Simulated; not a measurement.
# How long does CCSD(T) take for C4H3FOS?

C4H3FOS (SMILES Oc1csc(F)c1) has 10 atoms, and is taken here as neutral and with spin multiplicity 1. A run at the CCSD(T)/def2-SVP level (117 basis functions) finished in 10 s, on 2 threads of an Intel Xeon 6975P-C (Granite Rapids). Every run below took under a minute.

Neighbour distances include: C–S 1.74 Å, C–F 1.33 Å, C–O 1.36 Å, C–C 1.38 to 1.44 Å. Single points, computed with an electronic-structure code. Each run used 2 threads of an Intel Xeon 6975P-C (Granite Rapids).

| Method | Basis | Energy (hartree) | Correlation energy (hartree) | Wall time | Notes |
| --- | --- | --- | --- | --- | --- |
| MP2 | def2-TZVPP (270 functions) | −726.43245 | −1.28454 | 5.7 s | 11 frozen orbitals |
| CCSD(T) | def2-SVP (117 functions) | −725.70367 | −1.08753 | 10 s | 11 frozen orbitals |

No ratio is drawn from the two times, since the runs differ in settings.

Another geometry was used too. Neighbour distances include: C–S 1.72 Å, C–F 1.33 Å, C–O 1.36 Å, C–C 1.35 to 1.42 Å. Single point, computed with an electronic-structure code. Settings: def2-SVP (117 functions); no search from other starts. r²SCAN-D4 took 1.0 s on 2 threads of an Intel Xeon 6975P-C (Granite Rapids). Result: energy −726.89051 hartree, HOMO–LUMO gap 4.45 eV.

The CCSD(T)/def2-SVP run was launched with `dft run input.yaml --threads 2 --pin off --max-ram 5220MiB --events-out events.jsonl --progress --plain --runs-dir runs`.

Each time is the wall time of a single run on a shared host, where other jobs can slow it. The program was a development build of December 2026, and later builds may differ in speed. Unless noted, its times include a search for a lower state from other starts. The results hold for the settings shown, and need not be converged.
